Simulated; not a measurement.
# How long does CCSD(T) take for C2H15HfN5?

C2H15HfN5 has 23 atoms, and is taken here as neutral and with spin multiplicity 1. A run at the CCSD(T)/def2-TZVPP level needed 41 s, on one NVIDIA H100 GPU and 4 threads of an AMD EPYC 7R13 (Zen 3). Every run below took under a minute.

Neighbour distances include: Hf–N 2.06 to 2.51 Å, Hf–C 3.11 to 3.12 Å, C–N 1.44 Å, N–H 1.02 Å. Single points, run with an electronic-structure code. Settings: def2-TZVPP; core potential. Hardware for each run: one NVIDIA H100 GPU and 4 threads of an AMD EPYC 7R13 (Zen 3).

| Method | Energy (hartree) | Dipole (D) | Wall time | Notes |
| --- | --- | --- | --- | --- |
| PBE-D4 | −406.92931 | 3.50 | 3.5 s | also forces |
| r²SCAN-D4 | −407.17112 | 3.61 | 3.4 s | also forces |
| B3LYP-D4 | −407.40990 | 3.63 | 2.6 s | also forces |
| PBE0-D4 | −406.92400 | 3.65 | 3.5 s | also forces |
| ωB97M-V | −407.10190 | 3.72 | 5.6 s | also forces |
| B2PLYP | −406.94749 | – | 3.8 s |  |
| MP2 | −406.30861 | – | 2.6 s |  |
| CCSD(T) | −406.43794 | – | 41 s |  |

No ratio to PBE-D4 is drawn for the higher levels, because of different settings or a GPU on a shared host.

Each time is the wall time of a single run on a host shared with other jobs, which makes it rough. Other jobs may have used the GPU too. The times of the program are those of a development build of December 2026. Unless noted, its times include a search for a lower state from other starts. The results hold for the settings shown, and need not be converged.
